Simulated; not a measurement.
# The cost of calculations on YN2

YN2 has 3 atoms, and is taken here as neutral and with spin multiplicity 4, which need not be its ground state. A run at the RPA@PBE/def2-SVP level (59 basis functions) finished in 28 s, on 1 thread of an AMD EPYC 7R13 (Zen 3). Every run below took under five minutes.

Neighbour distances: Y–N 1.96 Å. Single points, run with an electronic-structure code. Settings: def2-SVP (59 functions); unrestricted; core potential. Hardware for each run: 1 thread of an AMD EPYC 7R13 (Zen 3).

| Method | Energy (hartree) | Correlation energy (hartree) | Dipole (D) | Wall time | Notes |
| --- | --- | --- | --- | --- | --- |
| PBE | −147.39583 | – | – | 25 s |  |
| r²SCAN | −147.46889 | – | 7.58 | 86 s | also forces |
| HF | −146.50888 | – | – | 14 s |  |
| B3LYP | −147.51745 | – | – | 25 s |  |
| r²SCANh | −147.44688 | – | – | 32 s |  |
| ωB97M-V | −147.38495 | – | 7.85 | 64 s | also forces |
| B2PLYP | −147.25484 | – | – | 35 s | 6 frozen orbitals |
| RPA@PBE | −146.99335 | −0.57718 | – | 28 s | 6 frozen orbitals |

No ratio to PBE is drawn for the higher levels, because of different settings or searches for a lower state. ⟨S²⟩ of the unrestricted determinant reaches 4.71, against 3.75 for a pure spin state.

The RPA@PBE run was launched with `dft run in.yaml --threads 1 --pin off --events-out ev --progress --plain --max-ram 4096MiB --backend cpu`.

Times are wall-clock times, each measured once on a shared host, where other jobs can slow it. The program was a development build of December 2026, and later builds may differ in speed. Unless noted, its times include a search for a lower state from other starts. The results hold for the settings shown, and need not be converged.
